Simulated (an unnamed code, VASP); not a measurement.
# The cost of calculations on KHO

The system is a crystal of composition KHO.

Cell: 12 atoms, space group P2_1/c, edges of 5.647, 3.968 and 7.852 Å, angles of 90°, 112.6° and 90°, 13.53 Å³ per atom. Single points with forces, stress and field gradients, run with VASP 6.6.1. Settings: a 5×6×3 k mesh; no spin polarisation.

| Method | Basis | Gap (eV) | Pressure (GPa) | Largest force (eV/Å) | Wall time | Hardware |
| --- | --- | --- | --- | --- | --- | --- |
| PBE | PAW (H, K_sv, O), 520 eV | 3.98 | 2.4 | 0.436 | 8.3 min | 1 MPI rank, AMD EPYC 9R14 (Zen 4) |
| r²SCAN | PAW (H, K_sv, O), 580 eV | 4.59 | 0.0 | 0.026 | 11 min | 1 MPI rank, Intel Xeon Platinum 8488C (Sapphire Rapids) |

No ratio is drawn from the two times, since the runs differ in hardware and settings. The time of r²SCAN includes a first step with PBE, which took 3.0 min.

Another cell: 12 atoms, space group P2_1/c, edges of 5.625, 3.946 and 7.894 Å, angles of 90°, 111.7° and 90°, 13.57 Å³ per atom. Single point with forces and stress, computed with the unnamed code. Settings: plane waves to 420 eV with PAW; a 4×4×2 k mesh; no spin polarisation; HSE06 on 2 threads of an Intel Xeon Platinum 8488C (Sapphire Rapids). Result: gap 5.57 eV, pressure −0.1 GPa, largest force 0.657 eV/Å.

The forces show that the atoms are well away from equilibrium.

The HSE06 run was launched with `dft run input.yaml --threads 2 --pin off --max-ram 5120MiB --backend cpu --events-out ev --progress --plain --runs-dir out`.

Times are wall-clock times, each measured once on a host shared with other jobs, which makes it rough. The unnamed code was a development build of December 2026. Gaps are read on the k mesh, which can miss the band edges. Results belong to these settings; their convergence is not shown here.
